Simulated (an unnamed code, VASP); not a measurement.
# The cost of calculations on Si16H6

The system is a slab of composition Si16H6. A relaxation of the atoms at the HSE06 level (22 atoms, 6×4×1 k mesh) finished in 17 min in the unnamed code, on 8 threads of an Intel Xeon Platinum 8375C (Ice Lake).

Starting cell: 22 atoms, edges of 3.847, 7.694 and 23.882 Å, angles of 90°. Relaxation of the atoms, run with the unnamed code. Further output: fields on a grid. Settings: plane waves to 420 eV with PAW; a 6×4×1 k mesh; no spin polarisation. HSE06 took 17 min on 8 threads of an Intel Xeon Platinum 8375C (Ice Lake). Result: gap 1.73 eV.

Another structure of this composition, at the start: 22 atoms, edges of 3.850, 7.700 and 23.827 Å, angles of 90°. Relaxation of the atoms, run with the unnamed code. Further output: fields on a grid. Settings: plane waves to 500 eV with PAW; an 8×4×1 k mesh; no spin polarisation. r²SCAN took 2.1 min on 4 threads of an AMD EPYC 7R13 (Zen 3). Result: gap 1.35 eV.

Another structure of this composition: 22 atoms, edges of 7.681, 3.840 and 25.524 Å, angles of 90°. Single point with forces and stress, run with VASP 6.6.1. Settings: plane waves to 400 eV with PAW (H, Si); a 3×6×1 k mesh; no spin polarisation; LDA. Result: gap 1.01 eV, largest force 0.212 eV/Å.

The HSE06 run was launched with `dft run input.yaml --threads 8 --pin off --max-ram 12288MiB --backend cpu --events-out ev --progress --plain --runs-dir out`.

Times are wall-clock times, each measured once on a host shared with other jobs, which makes it rough. The unnamed code was a development build of December 2026, and later builds may differ in speed. Gaps lie between the cell's highest filled and lowest empty level on the k mesh. The results hold for the settings shown, and need not be converged.
